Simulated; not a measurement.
# Timings for Si2NH4O: HF and r²SCAN

Si2NH4O (SMILES N=[SiH]O[SiH2]) has 8 atoms, and is taken here as neutral and with spin multiplicity 2. A run at the r²SCAN-D4/def2-SVP level (84 basis functions) finished in 2.7 s, on 2 threads of an Arm Neoverse V1. Every run below took under ten seconds.

Neighbour distances: Si–O 1.61 to 1.63 Å, Si–N 1.61 Å, Si–H 1.45 to 1.46 Å, N–H 1.01 Å. Single points, run with an electronic-structure code. Settings: unrestricted. Each one ran with 2 threads of an Arm Neoverse V1.
- r²SCAN-D4 (def2-SVP, 84 functions; no search from other starts): 2.7 s; energy −710.94518 hartree
- HF (STO-3G, 32 functions): 0.38 s; energy −701.00620 hartree

No cost ratio is given, since the runs differ in settings. ⟨S²⟩ of the unrestricted determinant reaches 1.10, against 0.75 for a pure spin state.

The r²SCAN-D4/def2-SVP run was launched with `dft run input.yaml --threads 2 --pin off --max-ram 4350MiB --events-out events.jsonl --progress --plain --runs-dir runs`.

Times are wall-clock times, each measured once on a host shared with other jobs, which makes it rough. The times of the program are those of a development build of December 2026. Unless noted, its times include a search for a lower state from other starts. Results belong to these settings; their convergence is not shown here.
